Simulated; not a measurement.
# The cost of calculations on AlSi2H7O3

AlSi2H7O3 (SMILES O[SiH]([O][AlH2])O[SiH3]) has 13 atoms, and is taken here as neutral and with spin multiplicity 1. A run at the r²SCAN-D4/def2-SVP level (131 basis functions) took 4.2 s, on 2 threads of an Arm Neoverse V1. Every run below took under ten seconds.

Neighbour distances include: Si–O 1.62 to 1.63 Å, Al–O 1.66 Å, Si–H 1.45 to 1.47 Å, Al–H 1.53 to 1.54 Å. Single points, computed with an electronic-structure code. Each run used 2 threads of an Arm Neoverse V1.
- r²SCAN-D4 (def2-SVP, 131 functions; no search from other starts): 4.2 s; energy −1050.87715 hartree, HOMO–LUMO gap 5.79 eV
- HF (STO-3G, 49 functions): 0.28 s; energy −1035.94536 hartree

No ratio is drawn from the two times, since the runs differ in settings.

The r²SCAN-D4/def2-SVP run was launched with `dft run input.yaml --threads 2 --pin off --max-ram 6090MiB --events-out events.jsonl --progress --plain --runs-dir runs`.

Each time is the wall time of a single run on a shared host, where other jobs can slow it. The times of the program are those of a development build of December 2026. Unless noted, its times include a search for a lower state from other starts. The results hold for the settings shown, and need not be converged.
